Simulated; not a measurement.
# AlAsH2: results and run times by method

AlAsH2 has 4 atoms, and is taken here as neutral and with spin multiplicity 1. A run at the CCSDTQ/cc-pVDZ level (55 basis functions) took 13 s, on one NVIDIA H100 GPU and 2 threads of an AMD EPYC 7R13 (Zen 3).

Neighbour distances: Al–As 2.47 Å, As–H 1.52 Å. Single points, computed with an electronic-structure code.

| Method | Basis | Energy (hartree) | Correlation energy (hartree) | Wall time | Hardware | Notes |
| --- | --- | --- | --- | --- | --- | --- |
| PBE | cc-pVDZ (55 functions) | −2478.97269 | – | 2.5 s | 1 thread, AMD EPYC 7R13 (Zen 3) | unrestricted |
| r²SCAN | cc-pVDZ (55 functions) | −2479.40530 | – | 3.6 s | 1 thread, AMD EPYC 7R13 (Zen 3) | unrestricted |
| HF | cc-pVDZ (55 functions) | −2477.23261 | – | 2.8 s | 1 thread, AMD EPYC 7R13 (Zen 3) | unrestricted |
| B3LYP | cc-pVDZ (55 functions) | −2479.51577 | – | 1.9 s | 1 thread, AMD EPYC 7R13 (Zen 3) | unrestricted |
| PBE0 | cc-pVDZ (55 functions) | −2479.06310 | – | 2.1 s | 1 thread, AMD EPYC 7R13 (Zen 3) | unrestricted |
| ωB97M-V | cc-pVDZ (55 functions) | −2479.30654 | – | 7.0 s | 1 thread, AMD EPYC 7R13 (Zen 3) | unrestricted |
| B2PLYP | cc-pVDZ (55 functions) | −2478.90508 | – | 3.0 s | 1 thread, AMD EPYC 7R13 (Zen 3) | 19 frozen orbitals; unrestricted |
| RPA@PBE | cc-pVDZ (55 functions) | −2477.52543 | −0.31612 | 4.5 s | 1 thread, AMD EPYC 7R13 (Zen 3) | 19 frozen orbitals; unrestricted |
| CCSD(T) | cc-pVDZ (55 functions) | −2477.43232 | −0.20018 | 0.91 s | 1 thread, AMD EPYC 7R13 (Zen 3) | 19 frozen orbitals |
| CCSD(T) | cc-pVTZ (105 functions) | −2477.55542 | −0.24214 | 9.5 s | 1 thread, AMD EPYC 7R13 (Zen 3) | 19 frozen orbitals; also forces |
| CCSDT(Q) | cc-pVDZ (55 functions) | −2477.43363 | −0.20148 | 4.4 s | 1 thread, AMD EPYC 7R13 (Zen 3) | 19 frozen orbitals |
| CCSDTQ | cc-pVDZ (55 functions) | −2477.43364 | −0.20150 | 13 s | 1 × NVIDIA H100 + 2 threads, AMD EPYC 7R13 (Zen 3) | 19 frozen orbitals |

No ratio to PBE/cc-pVDZ is drawn for the higher levels, because of different hardware or settings or searches for a lower state. ⟨S²⟩ of the unrestricted determinant reaches 0.17, against 0.00 for a pure spin state. CCSDTQ/cc-pVDZ lies 1.32 millihartree below CCSD(T)/cc-pVDZ.

The CCSDTQ/cc-pVDZ run was launched with `dft run in.yaml --threads 2 --pin off --events-out ev --progress --plain --max-ram 16896MiB --backend cuda --devices 0, --max-vram 18GiB`.

Times are wall-clock times, each measured once on a shared host, where other jobs can slow it. Other jobs may have used the GPU too. The times of the program are those of a development build of December 2026. Unless noted, its times include a search for a lower state from other starts. The results hold for the settings shown, and need not be converged.
